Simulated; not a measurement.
# C24H19S2 at 10 levels of theory: results, times and hardware

C24H19S2 (SMILES c1ccc(Sc2ccc([S+](c3ccccc3)c3ccccc3)cc2)cc1) has 45 atoms, and is taken here with a charge of +1 and with spin multiplicity 1. A run at the RPA@PBE/def2-SVP level (467 basis functions) finished in 6.5 s, on one NVIDIA H100 GPU and 2 threads of an AMD EPYC 7R13 (Zen 3), building on an earlier run. Every run below took under ten seconds.

Neighbour distances: C–S 1.76 to 1.80 Å, C–C 1.39 to 1.42 Å, C–H 1.10 Å. Single points, run with an electronic-structure code. Settings: no search from other starts. Each one ran with one NVIDIA H100 GPU and 2 threads of an AMD EPYC 7R13 (Zen 3).

| Method | Basis | Energy (hartree) | Correlation energy (hartree) | HOMO–LUMO gap (eV) | Wall time | Notes |
| --- | --- | --- | --- | --- | --- | --- |
| LDA | def2-TZVP (932 functions) | −1711.25930 | – | 2.69 | 4.3 s | density fitting; started from an earlier run |
| PBE-D4 | def2-TZVP (932 functions) | −1721.01795 | – | 2.74 | 4.8 s | density fitting; started from an earlier run |
| B97M-V | def2-TZVP (932 functions) | −1722.35006 | – | 3.14 | 8.0 s | density fitting; started from an earlier run |
| r²SCAN-D4 | def2-TZVP (932 functions) | −1721.91911 | – | 3.03 | 8.0 s | density fitting; started from an earlier run; also forces |
| HF | 6-31G (280 functions) | −1714.26320 | – | 10.49 | 2.7 s |  |
| B3LYP-D4 | 6-31G (280 functions) | −1721.94061 | – | 4.48 | 3.6 s |  |
| PBE0-D4 | def2-TZVP (932 functions) | −1721.14899 | – | 4.50 | 7.0 s | density fitting; started from an earlier run; also forces |
| PBE-QIDH | def2-TZVP (932 functions) | −1720.74099 | – | – | 8.0 s | 34 frozen orbitals; density fitting; started from an earlier run |
| MP2 | def2-SVP (467 functions) | −1717.17092 | −3.38439 | – | 5.5 s | 34 frozen orbitals; started from an earlier run |
| RPA@PBE | def2-SVP (467 functions) | −1718.86918 | −5.26960 | – | 6.5 s | 34 frozen orbitals; started from an earlier run |

No ratio to PBE-D4/def2-TZVP is drawn for the higher levels, because of different settings or a start from an earlier run.

The RPA@PBE/def2-SVP run was launched with `dft run in.yaml --threads 2 --pin off --events-out ev --progress --plain --max-ram 22528MiB --backend cuda --devices 0, --max-vram 18GiB`.

Each time is the wall time of a single run on a host shared with other jobs, which makes it rough. Other jobs may have used the GPU too. The program was a development build of December 2026, and later builds may differ in speed. Results belong to these settings; their convergence is not shown here.
